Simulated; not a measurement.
# What r²SCAN and CCSD(T) cost for C4H3BCl2

C4H3BCl2 (SMILES ClB1C=CC(Cl)=C1) has 10 atoms, and is taken here as neutral and with spin multiplicity 1. A run at the CCSD(T)/def2-SVP level (121 basis functions) needed 9.9 s, on 2 threads of an Intel Xeon 6975P-C (Granite Rapids).

Neighbour distances include: C–Cl 1.71 Å, B–Cl 1.74 Å, C–C 1.34 to 1.51 Å, B–C 1.56 to 1.58 Å. Single points, computed with an electronic-structure code. Each run used 2 threads of an Intel Xeon 6975P-C (Granite Rapids).

| Method | Basis | Energy (hartree) | Correlation energy (hartree) | Wall time | Notes |
| --- | --- | --- | --- | --- | --- |
| MP2 | def2-TZVPP (281 functions) | −1098.07931 | −1.08551 | 8.4 s | 15 frozen orbitals |
| CCSD(T) | def2-SVP (121 functions) | −1097.42665 | −0.94248 | 9.9 s | 15 frozen orbitals |

No cost ratio is given, since the runs differ in settings.

Another geometry was used too. Neighbour distances include: C–Cl 1.70 Å, B–Cl 1.68 Å, C–C 1.34 to 1.48 Å, B–C 1.57 to 1.59 Å. Single point, computed with an electronic-structure code. Settings: def2-SVP (121 functions); no search from other starts. r²SCAN-D4 took 1.4 s on 2 threads of an Intel Xeon 6975P-C (Granite Rapids). Result: energy −1098.89611 hartree, HOMO–LUMO gap 2.20 eV.

The CCSD(T)/def2-SVP run was launched with `dft run input.yaml --threads 2 --pin off --max-ram 5220MiB --events-out events.jsonl --progress --plain --runs-dir runs`.

Each time is the wall time of a single run on a shared host, where other jobs can slow it. The program was a development build of December 2026, and later builds may differ in speed. Unless noted, its times include a search for a lower state from other starts. The results hold for the settings shown, and need not be converged.
